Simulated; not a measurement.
# How long does CCSD(T) take for C5H7F3O?

C5H7F3O (SMILES CC1(C(F)(F)F)COC1) has 16 atoms, and is taken here as neutral and with spin multiplicity 1. A run at the CCSD(T)/def2-SVP level (161 basis functions) took 3.8 min, on 2 threads of an Intel Xeon at 2.5 GHz (Skylake/Cascade Lake). Every run below took under five minutes.

Neighbour distances: C–F 1.36 Å, C–O 1.44 Å, C–C 1.52 to 1.55 Å, C–H 1.11 Å. Single points, computed with an electronic-structure code. Hardware for each run: 2 threads of an Intel Xeon at 2.5 GHz (Skylake/Cascade Lake).

| Method | Basis | Energy (hartree) | Correlation energy (hartree) | Wall time | Notes |
| --- | --- | --- | --- | --- | --- |
| MP2 | def2-TZVPP (377 functions) | −568.61229 | −1.81007 | 57 s | 9 frozen orbitals |
| CCSD(T) | def2-SVP (161 functions) | −567.63860 | −1.51359 | 3.8 min | 9 frozen orbitals |

No cost ratio is given, since the runs differ in settings.

Another geometry was used too. Neighbour distances: C–F 1.34 Å, C–O 1.43 Å, C–C 1.52 to 1.54 Å, C–H 1.09 Å. Single point, computed with an electronic-structure code. Settings: def2-SVP (161 functions); no search from other starts. r²SCAN-D4 took 7.5 s on 2 threads of an Intel Xeon at 2.5 GHz (Skylake/Cascade Lake). Result: energy −568.77009 hartree, HOMO–LUMO gap 7.33 eV.

The CCSD(T)/def2-SVP run was launched with `dft run input.yaml --threads 2 --pin off --max-ram 5220MiB --events-out events.jsonl --progress --plain --runs-dir runs`.

Each time is the wall time of a single run on a shared host, where other jobs can slow it. The times of the program are those of a development build of December 2026. Unless noted, its times include a search for a lower state from other starts. Results belong to these settings; their convergence is not shown here.
